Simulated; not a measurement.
# C5H3N3O: results and run times by method

C5H3N3O (SMILES N#Cn1cncc1C=O) has 12 atoms, and is taken here as neutral and with spin multiplicity 1. A run at the r²SCAN-D4/def2-SVP level (141 basis functions) finished in 3.9 s, on 2 threads of an Arm Neoverse V2.

Neighbour distances: C–O 1.20 Å, C–N 1.14 to 1.39 Å, C–C 1.38 to 1.45 Å, C–H 1.07 to 1.11 Å. Single points, run with an electronic-structure code. Hardware for each run: 2 threads of an Arm Neoverse V2.

| Method | Basis | Energy (hartree) | HOMO–LUMO gap (eV) | Wall time | Notes |
| --- | --- | --- | --- | --- | --- |
| r²SCAN-D4 | def2-SVP (141 functions) | −431.20414 | 3.37 | 3.9 s | no search from other starts |
| HF | STO-3G (48 functions) | −423.73758 | – | 0.37 s |  |

No ratio is drawn from the two times, since the runs differ in settings.

The r²SCAN-D4/def2-SVP run was launched with `dft run input.yaml --threads 2 --pin off --max-ram 5220MiB --events-out events.jsonl --progress --plain --runs-dir runs`.

Times are wall-clock times, each measured once on a host shared with other jobs, which makes it rough. The times of the program are those of a development build of December 2026. Unless noted, its times include a search for a lower state from other starts. Results belong to these settings; their convergence is not shown here.
